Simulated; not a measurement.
# How long does CCSD(T) take for C3H12Si3?

C3H12Si3 (SMILES C=C[SiH2][SiH2][SiH2]C) has 18 atoms, and is taken here as neutral and with spin multiplicity 1. A run at the CCSD(T)/def2-SVP level (156 basis functions) finished in 77 s, on 2 threads of an AMD EPYC (Zen 3).

Neighbour distances include: Si–Si 2.36 to 2.37 Å, Si–C 1.88 to 1.89 Å, C–C 1.34 Å, Si–H 1.50 Å. Single points, computed with an electronic-structure code. Each run used 2 threads of an AMD EPYC (Zen 3).

| Method | Basis | Energy (hartree) | Correlation energy (hartree) | Wall time | Notes |
| --- | --- | --- | --- | --- | --- |
| MP2 | def2-TZVPP (387 functions) | −988.33011 | −0.88078 | 48 s | 18 frozen orbitals |
| CCSD(T) | def2-SVP (156 functions) | −987.85096 | −0.83846 | 77 s | 18 frozen orbitals |

No ratio is drawn from the two times, since the runs differ in settings.

Another geometry was used too. Neighbour distances include: Si–Si 2.32 to 2.33 Å, Si–C 1.88 to 1.90 Å, C–C 1.32 Å, Si–H 1.47 Å. Single point, computed with an electronic-structure code. Settings: def2-SVP (156 functions); no search from other starts. r²SCAN-D4 took 5.4 s on 2 threads of an AMD EPYC (Zen 3). Result: energy −989.47381 hartree, HOMO–LUMO gap 5.52 eV.

The CCSD(T)/def2-SVP run was launched with `dft run input.yaml --threads 2 --pin off --max-ram 5220MiB --events-out events.jsonl --progress --plain --runs-dir runs`.

Times are wall-clock times, each measured once on a shared host, where other jobs can slow it. The program was a development build of December 2026, and later builds may differ in speed. Unless noted, its times include a search for a lower state from other starts. The results hold for the settings shown, and need not be converged.
